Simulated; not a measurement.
# What r²SCAN and CCSD(T) cost for C4H12B2

C4H12B2 (SMILES BCBC(C)C) has 18 atoms, and is taken here as neutral and with spin multiplicity 1. A run at the CCSD(T)/def2-SVP level (144 basis functions) took 6.3 s, on 4 threads of an AMD EPYC 9R45 (Zen 5).

Neighbour distances: C–C 1.53 to 1.55 Å, B–C 1.55 to 1.57 Å, C–H 1.10 to 1.11 Å, B–H 1.21 Å. Single points, computed with an electronic-structure code. Hardware for each run: 4 threads of an AMD EPYC 9R45 (Zen 5).
- MP2 (def2-TZVPP, 354 functions; 6 frozen orbitals): 2.8 s; energy −208.78996 hartree, correlation energy −0.91127 hartree
- CCSD(T) (def2-SVP, 144 functions; 6 frozen orbitals): 6.3 s; energy −208.51417 hartree, correlation energy −0.85732 hartree

No cost ratio is given, since the runs differ in settings.

Another geometry was used too. Neighbour distances: C–C 1.54 Å, B–C 1.57 to 1.59 Å, C–H 1.09 to 1.10 Å, B–H 1.17 Å. Single point, run with an electronic-structure code. Settings: def2-SVP (144 functions); no search from other starts. r²SCAN-D4 took 0.62 s on 4 threads of an AMD EPYC 9R45 (Zen 5). Result: energy −209.02121 hartree.

The CCSD(T)/def2-SVP run was launched with `dft run input.yaml --threads 4 --pin off --max-ram 7830MiB --events-out events.jsonl --progress --plain --runs-dir runs`.

Times are wall-clock times, each measured once on a shared host, where other jobs can slow it. The times of the program are those of a development build of December 2026. Unless noted, its times include a search for a lower state from other starts. Results belong to these settings; their convergence is not shown here.
